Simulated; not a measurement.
Ge32H at 4 levels of theory: results, times and hardware

The system is a supercell of composition Ge32H with a charge of −1 per cell. A run at the HSE06 level (33 atoms, 1×1×1 shifted k mesh) needed 74 s, on 8 threads of an Intel Xeon Platinum 8259CL (Cascade Lake). Every run below took under five minutes.

Cell: 33 atoms, edges of 9.824 Å, angles of 109.5°, 22.12 Å³ per atom. Single points with forces, run with an electronic-structure code. Settings: a 1×1×1 shifted k mesh; no spin polarisation. Hardware for each run: 8 threads of an Intel Xeon Platinum 8259CL (Cascade Lake).

Method  Basis                         Gap (eV)  Largest force (eV/Å)  Wall time
LDA     PAW (an earlier set), 420 eV  0.83      0.072                 4.8 s
PBEsol  PAW (an earlier set), 420 eV  0.88      0.046                 5.5 s
r²SCAN  PAW (an earlier set), 500 eV  1.09      0.032                 9.2 s
HSE06   PAW (an earlier set), 420 eV  –         0.030                 74 s

At the same numerical settings on the same kind of machine, HSE06 took about 15 times as long as LDA. No ratio to LDA is drawn for r²SCAN, since the runs differ in settings. At one k point in this cell, the results of HSE06 may be off.

The HSE06 run was launched with:
    dft run input.yaml --threads 8 --pin off --max-ram 18841MiB --backend cpu --events-out ev --progress --plain --runs-dir out

Each time is the wall time of a single run on a host shared with other jobs, which makes it rough. The program was a development build of December 2026, and later builds may differ in speed. Gaps lie between the cell's highest filled and lowest empty level on the k mesh. The 1×1×1 mesh is coarse, and a denser one would cost more. The results hold for the settings shown, and need not be converged.
